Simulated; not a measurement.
# What PBE and B3LYP cost for SiH3F2

SiH3F2 has 6 atoms, and is taken here as neutral and with spin multiplicity 2. A geometry optimisation at the B3LYP/def2-SVP level (61 basis functions) needed 82 s, on 1 thread of an Arm Neoverse V1.

Neighbour distances at the start: F–F 1.32 Å, Si–H 1.49 Å. No bond of normal length joins SiH3 and F2, which come within 2.79 Å. Geometry optimisation, run with an electronic-structure code. Settings: def2-SVP (61 functions); unrestricted. B3LYP took 82 s on 1 thread of an Arm Neoverse V1. Result: energy −490.67674 hartree, dipole 1.86 D.

Neighbour distances at the start: F–F 1.33 Å, Si–H 1.50 Å. No bond of normal length joins SiH3 and F2, which come within 2.78 Å. Geometry optimisation, run with an electronic-structure code. Settings: def2-SVP (61 functions); unrestricted. PBE took 53 s on 1 thread of an Arm Neoverse V2. Result: energy −490.29928 hartree, dipole 2.33 D.

The B3LYP run was launched with `dft run input.yaml --threads 1 --pin off --max-ram 2048MiB --backend cpu --events-out ev --progress --plain --runs-dir out`.

Times are wall-clock times, each measured once on a host shared with other jobs, which makes it rough. The times of the program are those of a development build of December 2026. Unless noted, its times include a search for a lower state from other starts. Results belong to these settings; their convergence is not shown here.
